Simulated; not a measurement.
# What LDA and CCSD(T) cost for C2H9NOSi

C2H9NOSi (SMILES COCN[SiH3]) has 14 atoms, and is taken here as neutral and with spin multiplicity 1. A run at the CCSD(T)/def2-TZVPP level (292 basis functions) finished in 79 s, on 4 threads of an AMD EPYC 9R45 (Zen 5). Every run below took under five minutes.

Neighbour distances include: Si–N 1.73 Å, C–O 1.40 to 1.41 Å, C–N 1.43 Å, Si–H 1.49 Å. Single points, computed with an electronic-structure code. Hardware for each run: 4 threads of an AMD EPYC 9R45 (Zen 5).

| Method | Basis | Energy (hartree) | Correlation energy (hartree) | HOMO–LUMO gap (eV) | Dipole (D) | Wall time | Notes |
| --- | --- | --- | --- | --- | --- | --- | --- |
| LDA | def2-TZVPP (292 functions) | −498.26301 | – | 5.39 | – | 0.60 s |  |
| BLYP-D4 | def2-TZVPP (292 functions) | −501.12328 | – | 5.47 | – | 0.90 s |  |
| B97M-V | def2-TZVPP (292 functions) | −501.08102 | – | 6.07 | – | 3.4 s |  |
| r²SCAN-D4 | def2-TZVPP (292 functions) | −501.04324 | – | 6.26 | 1.85 | 1.8 s | also forces |
| CAM-B3LYP-D4 | def2-TZVPP (292 functions) | −501.11108 | – | 10.04 | – | 1.6 s |  |
| HSE06-D4 | def2-TZVPP (292 functions) | −500.80973 | – | 6.97 | – | 1.5 s |  |
| PBE0-D4 | def2-TZVPP (292 functions) | −500.82847 | – | 7.75 | – | 1.3 s |  |
| PBE-QIDH | def2-TZVPP (292 functions) | −500.70904 | – | – | – | 2.5 s | 9 frozen orbitals |
| MP2 | def2-QZVPP (568 functions) | −500.32994 | −0.99251 | – | – | 11 s | 9 frozen orbitals |
| RPA@PBE | def2-TZVPP (292 functions) | −500.80511 | −1.54964 | – | – | 2.4 s | 9 frozen orbitals |
| CCSD(T) | def2-TZVPP (292 functions) | −500.33212 | −1.01415 | – | – | 79 s | 9 frozen orbitals |

At the same numerical settings on the same kind of machine, PBE-QIDH/def2-TZVPP took about 0.74 times as long as B97M-V/def2-TZVPP, RPA@PBE/def2-TZVPP about 0.69 times and CCSD(T)/def2-TZVPP about 23 times. A ratio under one can come from fewer iterations or a quieter host. No ratio to B97M-V/def2-TZVPP is drawn for MP2/def2-QZVPP, since the runs differ in settings.

The CCSD(T)/def2-TZVPP run was launched with `dft run in.yaml --threads 4 --pin off --events-out ev --progress --plain --max-ram 10444MiB`.

Times are wall-clock times, each measured once on a host shared with other jobs, which makes it rough. The program was a development build of December 2026, and later builds may differ in speed. Unless noted, its times include a search for a lower state from other starts. The results hold for the settings shown, and need not be converged.
